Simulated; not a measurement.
The cost of calculations on LaP5

The system is a crystal of composition LaP5. A run at the r²SCAN level (12 atoms, 6×4×6 k mesh) took 38 s, on 4 threads of an Intel Xeon Platinum 8259CL (Cascade Lake). Every run below took under five minutes.

Cell: 12 atoms, space group P2_1/m, edges of 4.933, 9.719 and 5.616 Å, angles of 90°, 105.5° and 90°, 21.63 Å³ per atom. Single points with forces, stress and populations, run with an electronic-structure code. Settings: a 6×4×6 k mesh; no spin polarisation. Each run used 4 threads of an Intel Xeon Platinum 8259CL (Cascade Lake).

Method  Basis        Gap (eV)  Pressure (GPa)  Largest force (eV/Å)  Wall time  Notes
LDA     PAW, 420 eV  none      −4.4            0.080                 18 s
PBEsol  PAW, 420 eV  none      −2.9            0.023                 18 s
r²SCAN  PAW, 500 eV  0.03      −0.6            0.341                 38 s       also fields on a grid

No ratio to LDA is drawn for r²SCAN, since the runs differ in settings.

Starting cell: 12 atoms, space group P2_1/m, edges of 4.945, 9.712 and 5.610 Å, angles of 90°, 105.3° and 90°, 21.65 Å³ per atom. Relaxation at fixed volume, run with an electronic-structure code. Settings: plane waves to 500 eV with PAW; a 6×4×6 k mesh; no spin polarisation. r²SCAN took 2.7 min on 4 threads of an Arm Neoverse V2. Result: gap 0.08 eV.

The r²SCAN (single point) run was launched with:
    dft run input.yaml --threads 4 --pin off --max-ram 8192MiB --backend cpu --events-out ev --progress --plain --runs-dir out

Times are wall-clock times, each measured once on a host shared with other jobs, which makes it rough. The program was a development build of December 2026, and later builds may differ in speed. Gaps are read on the k mesh, which can miss the band edges. The results hold for the settings shown, and need not be converged.
